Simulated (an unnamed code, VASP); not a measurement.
# The cost of calculations on MgCd2Se3

The system is a crystal of composition MgCd2Se3. A run at the HSE06 level (6 atoms, 6×6×2 k mesh) needed 9.6 min in the unnamed code, on 4 threads of an Arm Neoverse V2.

Cell: 6 atoms, space group P3m1, edges of 4.338, 4.338 and 10.596 Å, angles of 90°, 90° and 120°, 28.79 Å³ per atom. Single points with forces and stress, computed with the unnamed code. Settings: plane waves to 420 eV with PAW; a 6×6×2 k mesh; no spin polarisation. Each one ran with 4 threads of an Arm Neoverse V2.
- PBE: 2.9 s; gap 0.96 eV, pressure 0.0 GPa, largest force 0.002 eV/Å
- HSE06 (also bands on a path, DOS, populations and fields on a grid): 9.6 min; gap 1.88 eV, pressure −1.1 GPa, largest force 0.052 eV/Å

No cost ratio is given, since the runs differ in settings. The gap is 0.92 eV wider with HSE06 than with PBE.

Another cell: 12 atoms, space group P3m1, edges of 4.344, 4.344 and 21.162 Å, angles of 90°, 90° and 120°, 28.81 Å³ per atom. Single points with forces and stress, run with VASP 6.6.1. Settings: plane waves to 520 eV with PAW (Cd, Mg, Se); a 6×6×2 k mesh; no spin polarisation.
- PBE (also fields on a grid): gap 0.91 eV, pressure 0.2 GPa, largest force 0.033 eV/Å
- r²SCAN: gap 1.39 eV, pressure −1.3 GPa, largest force 0.031 eV/Å

The gap is 0.48 eV wider with r²SCAN than with PBE.

The HSE06 run was launched with `dft run input.yaml --threads 4 --pin off --max-ram 8192MiB --backend cpu --events-out ev --progress --plain --runs-dir out`.

Times are wall-clock times, each measured once on a shared host, where other jobs can slow it. The unnamed code was a development build of December 2026, and later builds may differ in speed. Gaps are read on the k mesh, which can miss the band edges. Results belong to these settings; their convergence is not shown here.
